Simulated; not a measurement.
Timings for HfHCl: PBE, CCSD(T) and more

HfHCl has 3 atoms, and is taken here as neutral and with spin multiplicity 1. A run at the CCSD(T)/def2-QZVPP level (181 basis functions) took 7.0 s, on one NVIDIA H100 GPU and 2 threads of an AMD EPYC 7R13 (Zen 3). Every run below took under five minutes.

Neighbour distances: Hf–Cl 2.38 Å, Hf–H 1.92 Å. Single points, computed with an electronic-structure code. Settings: core potential.

Method     Basis                       Energy (hartree)  Correlation energy (hartree)  Dipole (D)  Wall time  Hardware                                            Notes
PBE        def2-SVP (55 functions)     −508.44810        –                             –           18 s       1 thread, Arm Neoverse V1                           unrestricted
r²SCAN     def2-SVP (55 functions)     −508.61493        –                             0.10        46 s       1 thread, Arm Neoverse V1                           unrestricted; also forces
HF         def2-SVP (55 functions)     −507.40422        –                             –           1.8 s      1 thread, Arm Neoverse V1                           unrestricted
B3LYP      def2-SVP (55 functions)     −508.66126        –                             –           8.5 s      1 thread, Arm Neoverse V1                           unrestricted
CAM-B3LYP  def2-SVP (55 functions)     −508.59314        –                             –           9.5 s      1 thread, Arm Neoverse V1                           unrestricted
PBE0       def2-SVP (55 functions)     −508.45633        –                             0.21        8.5 s      1 thread, Arm Neoverse V1                           unrestricted; also forces
B2PLYP     def2-SVP (55 functions)     −508.30123        –                             –           8.0 s      1 thread, Arm Neoverse V1                           9 frozen orbitals; unrestricted
MP2        def2-SVP (55 functions)     −507.59007        −0.20146                      –           1.4 s      1 thread, Arm Neoverse V1                           9 frozen orbitals
RPA@PBE    def2-SVP (55 functions)     −507.73427        −0.35737                      –           27 s       1 thread, Arm Neoverse V1                           9 frozen orbitals; unrestricted
CCSD(T)    def2-SVP (55 functions)     −507.62717        −0.23856                      –           2.3 s      1 thread, Arm Neoverse V1                           9 frozen orbitals; no search from other starts; also forces
CCSD(T)    def2-QZVPP (181 functions)  −507.92645        −0.35007                      –           7.0 s      1 × NVIDIA H100 + 2 threads, AMD EPYC 7R13 (Zen 3)  9 frozen orbitals
CCSDT(Q)   def2-SVP (55 functions)     −507.62733        −0.22310                      –           3.2 min    1 thread, Arm Neoverse V1                           9 frozen orbitals; unrestricted

No ratio to PBE/def2-SVP is drawn for the higher levels, because of different hardware or settings or searches for a lower state. ⟨S²⟩ of the unrestricted determinant reaches 0.84, against 0.00 for a pure spin state. The T1 diagnostic reaches 0.071, so coupled cluster is less dependable here than usual.

Another geometry was used too. Neighbour distances: Hf–Cl 2.34 Å, Hf–H 1.88 Å. Single points, run with an electronic-structure code. Settings: def2-SVP (55 functions); unrestricted; core potential.

Method    Energy (hartree)  Correlation energy (hartree)  Wall time  Hardware                                            Notes
PBE       −508.44761        –                             11 s       1 thread, AMD EPYC 7R13 (Zen 3)
CCSDT(Q)  −507.62702        −0.22451                      26 s       1 × NVIDIA H100 + 2 threads, AMD EPYC 7R13 (Zen 3)  9 frozen orbitals

No cost ratio is given, since the runs differ in hardware. ⟨S²⟩ of the unrestricted determinant reaches 0.83, against 0.00 for a pure spin state. The T1 diagnostic reaches 0.074, so coupled cluster is less dependable here than usual.

The CCSD(T)/def2-QZVPP run was launched with:
    dft run in.yaml --threads 2 --pin off --events-out ev --progress --plain --max-ram 24576MiB --backend cuda --devices 0, --max-vram 18GiB

Times are wall-clock times, each measured once on a host shared with other jobs, which makes it rough. Other jobs may have used the GPU too. The program was a development build of December 2026, and later builds may differ in speed. Unless noted, its times include a search for a lower state from other starts. Results belong to these settings; their convergence is not shown here.
